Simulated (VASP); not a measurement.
# What PBE and r²SCAN cost for MgNiH

The system is a crystal of composition MgNiH. A run at the r²SCAN level (3 atoms, 12×12×12 k mesh) finished in 5.9 min in VASP, with 1 MPI rank on an Intel Xeon Platinum 8481C (Sapphire Rapids). Every run below took under ten minutes.

Cell: 3 atoms, space group P4/mmm, edges of 3.088, 3.088 and 3.257 Å, angles of 90°, 10.35 Å³ per atom. Single points with forces and stress, computed with VASP 6.6.1.

| Method | Basis | k mesh | Gap (eV) | Pressure (GPa) | Wall time | Hardware | Notes |
| --- | --- | --- | --- | --- | --- | --- | --- |
| PBE | PAW (H, Mg, Ni), 520 eV | 9×9×8 | none | 0.4 | 24 s | 1 MPI rank, Intel Xeon 6975P-C (Granite Rapids) | spin-polarised; also populations |
| r²SCAN | PAW (H, Mg, Ni), 660 eV | 12×12×12 | none | −3.0 | 5.9 min | 1 MPI rank, Intel Xeon Platinum 8481C (Sapphire Rapids) | no spin polarisation; also fields on a grid |

No cost ratio is given, since the runs differ in hardware and settings. The time of r²SCAN includes a first step with PBE, which took 82 s.

The starting cell is the same as above. Relaxation of cell and atoms, run with VASP 6.6.1. Further output: populations. Settings: plane waves to 660 eV with PAW (H, Mg, Ni); a 6×6×6 shifted k mesh; spin-polarised. r²SCAN-D4 took 3.4 min with 1 MPI rank on an AMD EPYC (Zen 5). Result: relaxed volume 10.00 Å³/atom, no gap.

The time of r²SCAN-D4 includes a first relaxation with PBE, which took 72 s.

Each step of the r²SCAN run was launched with `mpirun -np 1 vasp_std > vasp.out`.

Each time is the wall time of a single run on a host shared with other jobs, which makes it rough. Some runs may not have reached the lowest state. The results hold for the settings shown, and need not be converged.
